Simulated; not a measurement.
# As7P at 4 levels of theory: results, times and hardware

As7P has 8 atoms, and is taken here as neutral and with spin multiplicity 1. A run at the MP2/def2-SVP level (242 basis functions) finished in 20 s, on 4 threads of an Intel Xeon Platinum 8581C (Emerald Rapids), building on an earlier run.

Neighbour distances: As–As 2.30 to 2.49 Å, As–P 2.33 to 2.37 Å. Single points, computed with an electronic-structure code. Settings: no search from other starts; started from an earlier run. Hardware for each run: 4 threads of an Intel Xeon Platinum 8581C (Emerald Rapids).
- PBE-D4 (def2-SVP, 242 functions): 3.6 s; energy −15988.20571 hartree, HOMO–LUMO gap 1.75 eV
- r²SCAN-D4 (def2-TZVP, 373 functions): 17 s; energy −15992.62472 hartree, HOMO–LUMO gap 1.89 eV
- PBE0-D4 (def2-SVP, 242 functions): 11 s; energy −15988.65009 hartree, HOMO–LUMO gap 3.18 eV
- MP2 (def2-SVP, 242 functions; 68 frozen orbitals): 20 s; energy −15979.94193 hartree, correlation energy −1.74415 hartree

No ratio to PBE-D4/def2-SVP is drawn for r²SCAN-D4/def2-TZVP, PBE0-D4/def2-SVP or MP2/def2-SVP, because of different settings or a start from an earlier run.

The MP2/def2-SVP run was launched with `dft run in.yaml --threads 4 --pin off --events-out ev --progress --plain --max-ram 6963MiB`.

Each time is the wall time of a single run on a host shared with other jobs, which makes it rough. The program was a development build of December 2026, and later builds may differ in speed. Results belong to these settings; their convergence is not shown here.
